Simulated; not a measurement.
# The cost of calculations on VGa47N48

The system is a supercell of composition VGa47N48. A run at the HSE06 level (96 atoms, 1×1×1 shifted k mesh) needed 41 s, on one NVIDIA GB200 GPU and 8 threads of an Arm Neoverse V2.

Cell: 96 atoms, edges of 9.548, 11.025 and 10.371 Å, angles of 90°, 11.37 Å³ per atom. Single point with forces, populations and analysis of states, run with an electronic-structure code. Settings: plane waves to 420 eV with PAW; a 1×1×1 shifted k mesh; no spin polarisation; symmetry off. HSE06 took 41 s on one NVIDIA GB200 GPU and 8 threads of an Arm Neoverse V2. Result: gap 1.83 eV, largest force 0.846 eV/Å.

The forces show that the atoms are well away from equilibrium.

Starting cell: 96 atoms, edges of 9.548, 11.025 and 10.371 Å, angles of 90°, 11.37 Å³ per atom. Its atoms' positions may differ from those above. Relaxation of the atoms, computed with an electronic-structure code. Further output: populations. Settings: plane waves to 420 eV with PAW; a 1×1×1 shifted k mesh; spin-polarised; symmetry off. PBEsol took 14 s on one NVIDIA GB300 GPU and 8 threads of an Arm Neoverse V2. Result: gap 0.72 eV, net moment 2.00 μB.

The HSE06 run was launched with `dft run in.yaml --threads 8 --pin off --max-ram 118750MiB --runs-dir r --events-out ev --progress --plain --backend cuda --devices 0, --max-vram 170GiB`.

Each time is the wall time of a single run on a shared host, where other jobs can slow it. Other jobs may have used the GPU too. The program was a development build of December 2026, and later builds may differ in speed. With spin, its times can include a search for a lower state. Gaps lie between the cell's highest filled and lowest empty level on the k mesh. The results hold for the settings shown, and need not be converged.
